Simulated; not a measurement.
Si4Se5 at 3 levels of theory: results, times and hardware

Si4Se5 has 9 atoms, and is taken here with a charge of +1 and with spin multiplicity 2. A run at the PBE0-D4/def2-SVP level (232 basis functions) finished in 34 s, on 4 threads of an Arm Neoverse V2. Every run below took under a minute.

Neighbour distances: Si–Se 2.19 to 2.59 Å. Single points, computed with an electronic-structure code. Settings: def2-SVP (232 functions); unrestricted; no search from other starts. Each one ran with 4 threads of an Arm Neoverse V2.

Method   Energy (hartree)  Wall time  Notes
PBE-D4   −13161.53413      12 s       started from an earlier run
HF       −13152.98465      53 s       started from an earlier run
PBE0-D4  −13161.98498      34 s

No ratio to PBE-D4 is drawn for PBE0-D4, since the runs differ in settings. ⟨S²⟩ of the unrestricted determinant reaches 0.98, against 0.75 for a pure spin state.

The PBE0-D4 run was launched with:
    dft run in.yaml --threads 4 --pin off --events-out ev --progress --plain --max-ram 6963MiB

Times are wall-clock times, each measured once on a shared host, where other jobs can slow it. The times of the program are those of a development build of December 2026. Results belong to these settings; their convergence is not shown here.
